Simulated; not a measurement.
# C16H10 at 10 levels of theory: results, times and hardware

C16H10 (SMILES C#Cc1ccc(C#Cc2ccccc2)cc1) has 26 atoms, and is taken here as neutral and with spin multiplicity 1. A run at the CCSD(T)/def2-SVP level (274 basis functions) took 13 s, on one NVIDIA H100 GPU and 2 threads of an AMD EPYC 7R13 (Zen 3), building on an earlier run.

Neighbour distances: C–C 1.23 to 1.43 Å, C–H 1.08 to 1.10 Å. Single points, run with an electronic-structure code. Settings: no search from other starts. Each one ran with one NVIDIA H100 GPU and 2 threads of an AMD EPYC 7R13 (Zen 3).

| Method | Basis | Energy (hartree) | Correlation energy (hartree) | HOMO–LUMO gap (eV) | Dipole (D) | Wall time | Notes |
| --- | --- | --- | --- | --- | --- | --- | --- |
| PBE-D4 | def2-TZVP (556 functions) | −615.05705 | – | 3.21 | – | 3.2 s | density fitting; started from an earlier run |
| B97M-V | def2-TZVP (556 functions) | −615.85870 | – | 3.52 | – | 6.0 s | density fitting; started from an earlier run |
| r²SCAN-D4 | def2-TZVP (556 functions) | −615.46595 | – | 3.46 | – | 3.3 s | density fitting; started from an earlier run |
| HF | 6-31G (164 functions) | −611.38966 | – | 10.24 | – | 1.6 s |  |
| B3LYP-D4 | 6-31G (164 functions) | −615.51888 | – | 4.69 | – | 3.2 s |  |
| BHLYP-D4 | def2-TZVP (556 functions) | −615.46563 | – | 6.53 | – | 2.6 s | density fitting; started from an earlier run |
| PBE0-D4 | def2-TZVP (556 functions) | −615.09360 | – | 4.86 | 0.96 | 3.7 s | density fitting; started from an earlier run; also forces |
| MP2 | def2-TZVP (556 functions) | −614.24920 | −2.44550 | – | – | 6.0 s | 16 frozen orbitals; started from an earlier run |
| RPA@PBE | def2-TZVP (556 functions) | −615.47242 | −3.80611 | – | – | 6.5 s | 16 frozen orbitals; started from an earlier run |
| CCSD(T) | def2-SVP (274 functions) | −613.36770 | −2.21962 | – | – | 13 s | 16 frozen orbitals; started from an earlier run |

No ratio to PBE-D4/def2-TZVP is drawn for the higher levels, because of different settings or a start from an earlier run.

The CCSD(T)/def2-SVP run was launched with `dft run in.yaml --threads 2 --pin off --events-out ev --progress --plain --max-ram 22528MiB --backend cuda --devices 0, --max-vram 18GiB`.

Each time is the wall time of a single run on a host shared with other jobs, which makes it rough. Other jobs may have used the GPU too. The times of the program are those of a development build of December 2026. Results belong to these settings; their convergence is not shown here.
